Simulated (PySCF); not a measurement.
TmN2H4: results and run times by method

TmN2H4 has 7 atoms, and is taken here as neutral and with spin multiplicity 1. A run at the M06-L level (79 basis functions) finished in 5.0 s in PySCF, on 2 threads of an Arm Neoverse V1, building on an earlier run. Every run below took under ten seconds.

Neighbour distances: Tm–N 2.25 Å, N–H 1.02 Å. Single points with forces, run with PySCF 2.14.0. Settings: Tm lcecp-0-SVP with ECP59, N def2-SVP, H def2-SVP (79 functions); density fitting; 13 f electrons in the core, outside the multiplicity; started from an earlier run. Hardware for each run: 2 threads of an Arm Neoverse V1.

Method  Energy (hartree)  HOMO–LUMO gap (eV)  Dipole (D)  Wall time
M06-L   −144.32040        2.52                4.97        5.0 s
TPSS    −144.33184        1.92                4.61        4.9 s

No ratio is drawn from the two times, because of a start from an earlier run.

The M06-L run was launched with:
    OMP_NUM_THREADS=2 python run.py

Times are wall-clock times, each measured once on a host shared with other jobs, which makes it rough. Results belong to these settings; their convergence is not shown here.
